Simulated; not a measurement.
# The cost of calculations on CH5NaSi

CH5NaSi has 8 atoms, and is taken here as neutral and with spin multiplicity 1. A run at the r²SCAN-D4/def2-SVP level (72 basis functions) finished in 2.0 s, on 1 thread of an Arm Neoverse V2. Every run below took under ten seconds.

Neighbour distances include: Na–Si 3.45 Å, Si–C 1.75 Å, Na–C 2.56 Å, Si–H 1.46 Å. Single points, computed with an electronic-structure code. Hardware for each run: 1 thread of an Arm Neoverse V2.

| Method | Basis | Energy (hartree) | Wall time | Notes |
| --- | --- | --- | --- | --- |
| r²SCAN-D4 | def2-SVP (72 functions) | −492.51052 | 2.0 s | no search from other starts |
| HF | STO-3G (28 functions) | −485.54705 | 0.12 s |  |

No cost ratio is given, since the runs differ in settings.

The r²SCAN-D4/def2-SVP run was launched with `dft run input.yaml --threads 1 --pin off --max-ram 2610MiB --events-out events.jsonl --progress --plain --runs-dir runs`.

Each time is the wall time of a single run on a shared host, where other jobs can slow it. The program was a development build of December 2026, and later builds may differ in speed. Unless noted, its times include a search for a lower state from other starts. Results belong to these settings; their convergence is not shown here.
